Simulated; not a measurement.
# Si11O23F at 2 levels of theory: results, times and hardware

The system is a supercell of composition Si11O23F with a charge of −1 per cell. A run at the HSE06 level (35 atoms, 1×1×1 shifted k mesh) finished in 12 s, on one NVIDIA H100 GPU and 4 threads of an AMD EPYC 7R13 (Zen 3).

Cell: 35 atoms, edges of 9.902, 9.902 and 5.443 Å, angles of 90°, 90° and 120°, 13.20 Å³ per atom. Single points with forces, populations and analysis of states, run with an electronic-structure code. Settings: a 1×1×1 shifted k mesh; spin-polarised; symmetry off.

| Method | Basis | Gap (eV) | Largest force (eV/Å) | Net moment (μB) | Wall time | Hardware |
| --- | --- | --- | --- | --- | --- | --- |
| r²SCAN | PAW, 500 eV | 1.06 | 0.745 | 2.00 | 38 s | 4 threads, AMD EPYC 7R13 (Zen 3) |
| HSE06 | PAW, 420 eV | 1.97 | 1.422 | 2.00 | 12 s | 1 × NVIDIA H100 + 4 threads, AMD EPYC 7R13 (Zen 3) |

No cost ratio is given, since the runs differ in hardware and settings. The forces show that the atoms are well away from equilibrium.

The HSE06 run was launched with `dft run in.yaml --threads 4 --pin off --max-ram 38950MiB --runs-dir r --events-out ev --progress --plain --backend cuda --devices 0, --max-vram 37GiB`.

Times are wall-clock times, each measured once on a host shared with other jobs, which makes it rough. Other jobs may have used the GPU too. The program was a development build of December 2026, and later builds may differ in speed. With spin, its times can include a search for a lower state. Gaps lie between the cell's highest filled and lowest empty level on the k mesh. The 1×1×1 mesh is coarse, and a denser one would cost more. Results belong to these settings; their convergence is not shown here.
